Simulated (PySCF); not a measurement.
# CH3BBr2 at 2 levels of theory: results, times and hardware

CH3BBr2 (SMILES CB(Br)Br) has 7 atoms, and is taken here as neutral and with spin multiplicity 3, which need not be its ground state. A run at the B3LYP/6-31G* level (98 basis functions) finished in 62 s in PySCF, on 1 thread of an Arm Neoverse V2.

Neighbour distances: B–Br 1.91 Å, B–C 1.55 Å, C–H 1.09 to 1.10 Å. Single points, run with PySCF 2.14.0. Settings: unrestricted. Each run used 1 thread of an Arm Neoverse V2.

| Method | Basis | Energy (hartree) | Dipole (D) | Wall time |
| --- | --- | --- | --- | --- |
| HF | 3-21G (68 functions) | −5183.89106 | 0.83 | 1.4 s |
| B3LYP | 6-31G* (98 functions) | −5212.40597 | 0.60 | 62 s |

No ratio is drawn from the two times, since the runs differ in settings.

The B3LYP/6-31G* run was launched with `OMP_NUM_THREADS=1 python calc.py`.

Times are wall-clock times, each measured once on a host shared with other jobs, which makes it rough. Results belong to these settings; their convergence is not shown here.
